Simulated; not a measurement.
Timings for CH4AlO: PBE, CCSD(T) and more

CH4AlO has 7 atoms, and is taken here as neutral and with spin multiplicity 2. A run at the CCSD(T)/def2-TZVPP level (160 basis functions) needed 68 s, on 2 threads of an Arm Neoverse V2. Every run below took under five minutes.

Neighbour distances include: Al–O 1.77 Å, Al–C 2.22 Å, C–O 1.34 Å, Al–H 1.58 Å. Single points, run with an electronic-structure code. Settings: def2-TZVPP (160 functions); unrestricted. Each run used 2 threads of an Arm Neoverse V2.

Method     Energy (hartree)  Correlation energy (hartree)  Wall time  Notes
PBE-D4     −357.90770        –                             2.4 s
r²SCAN-D4  −358.09402        –                             5.5 s
B3LYP-D4   −358.21570        –                             3.1 s
PBE0-D4    −357.93585        –                             3.1 s
ωB97M-V    −358.11278        –                             11 s
CCSD(T)    −357.52355        −0.51631                      68 s       7 frozen orbitals

No ratio to PBE-D4 is drawn for the higher levels, because of different settings or searches for a lower state.

The CCSD(T) run was launched with:
    dft run in.yaml --threads 2 --pin off --events-out ev --progress --plain --max-ram 4352MiB

Times are wall-clock times, each measured once on a host shared with other jobs, which makes it rough. The program was a development build of December 2026, and later builds may differ in speed. Unless noted, its times include a search for a lower state from other starts. The results hold for the settings shown, and need not be converged.
